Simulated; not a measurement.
# Timings for Fe3NiS4: PBE and r²SCAN

The system is a crystal of composition Fe3NiS4. A run at the r²SCAN level (8 atoms, 6×6×6 k mesh) needed 28 s, on 1 thread of an Intel Xeon 6975P-C (Granite Rapids). Every run below took under a minute.

Cell: 8 atoms, space group P-42m, edges of 5.080, 5.080 and 5.778 Å, angles of 90°, 18.64 Å³ per atom. Single points with forces and stress, computed with an electronic-structure code. Settings: no spin polarisation. Each run used 1 thread of an Intel Xeon 6975P-C (Granite Rapids).
- PBE (plane waves to 420 eV with PAW; 4×4×4 mesh): 5.6 s; no gap, pressure 0.0 GPa, largest force 0.005 eV/Å
- r²SCAN (plane waves to 500 eV with PAW; 6×6×6 mesh): 28 s; no gap, pressure −3.1 GPa, largest force 0.336 eV/Å

No cost ratio is given, since the runs differ in settings.

The r²SCAN run was launched with `dft run input.yaml --threads 1 --pin off --max-ram 2560MiB --backend cpu --events-out ev --progress --plain --runs-dir out`.

Each time is the wall time of a single run on a host shared with other jobs, which makes it rough. The program was a development build of December 2026, and later builds may differ in speed. The results hold for the settings shown, and need not be converged.
